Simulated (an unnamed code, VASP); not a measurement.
# What PBE and HSE06 cost for TiTeS

The system is a slab of composition TiTeS. A run at the HSE06 level (3 atoms, 6×6×1 k mesh) finished in 1.9 min in the unnamed code, on 4 threads of an Arm Neoverse V2.

Cell: 3 atoms, edges of 3.556, 3.556 and 31.079 Å, angles of 90°, 90° and 120°. Single points with forces, stress and bands on a path, run with the unnamed code. Settings: no spin polarisation. Hardware for each run: 4 threads of an Arm Neoverse V2.

| Method | Basis | k mesh | Gap (eV) | Largest force (eV/Å) | Wall time | Notes |
| --- | --- | --- | --- | --- | --- | --- |
| PBE | PAW, 420 eV | 12×12×1 | 0.23 | 0.227 | 7.0 s | also fields on a grid |
| r²SCAN | PAW, 500 eV | 12×12×1 | 0.44 | 0.001 | 13 s | also fields on a grid |
| HSE06 | PAW, 420 eV | 6×6×1 | 0.88 | 0.329 | 1.9 min |  |
| PBE0 | PAW, 420 eV | 6×6×1 | 1.57 | 0.363 | 1.9 min | also fields on a grid |

No ratio to PBE is drawn for r²SCAN, HSE06 or PBE0, since the runs differ in settings.

The cell is the same as above. Single points with forces and stress, run with VASP 6.6.1. Settings: no spin polarisation.

| Method | Basis | k mesh | Gap (eV) | Largest force (eV/Å) | Notes |
| --- | --- | --- | --- | --- | --- |
| PBE | PAW (S, Te, Ti_sv), 400 eV | 12×12×1 | 0.23 | 0.242 | also fields on a grid |
| r²SCAN | PAW (S, Te, Ti_sv), 440 eV | 12×12×1 | 0.44 | 0.040 | also fields on a grid |
| r²SCANh | PAW (S, Te, Ti_sv), 440 eV | 6×6×1 | 0.96 | 0.204 |  |

The starting cell is the same as above. Relaxation of the atoms and part of the cell, computed with the unnamed code. Further output: fields on a grid. Settings: plane waves to 420 eV with PAW; a 6×6×1 k mesh; no spin polarisation. HSE06 took 5.1 min on 4 threads of an Arm Neoverse V2. Result: gap 0.91 eV.

Another structure of this composition, at the start: 3 atoms, edges of 3.552, 3.552 and 31.079 Å, angles of 90°, 90° and 120°. Relaxations of the atoms and part of the cell, run with the unnamed code. Settings: a 12×12×1 k mesh; no spin polarisation. Each run used 4 threads of an Arm Neoverse V2.

| Method | Basis | Gap (eV) | Wall time |
| --- | --- | --- | --- |
| PBEsol | PAW, 420 eV | 0.04 | 16 s |
| r²SCAN | PAW, 500 eV | 0.44 | 42 s |

No cost ratio is given, since the runs differ in settings.

The HSE06 (single point) run was launched with `dft run input.yaml --threads 4 --pin off --max-ram 5529MiB --backend cpu --events-out ev --progress --plain --runs-dir out`.

Each time is the wall time of a single run on a host shared with other jobs, which makes it rough. The unnamed code was a development build of December 2026, and later builds may differ in speed. Gaps lie between the cell's highest filled and lowest empty level on the k mesh. The results hold for the settings shown, and need not be converged.
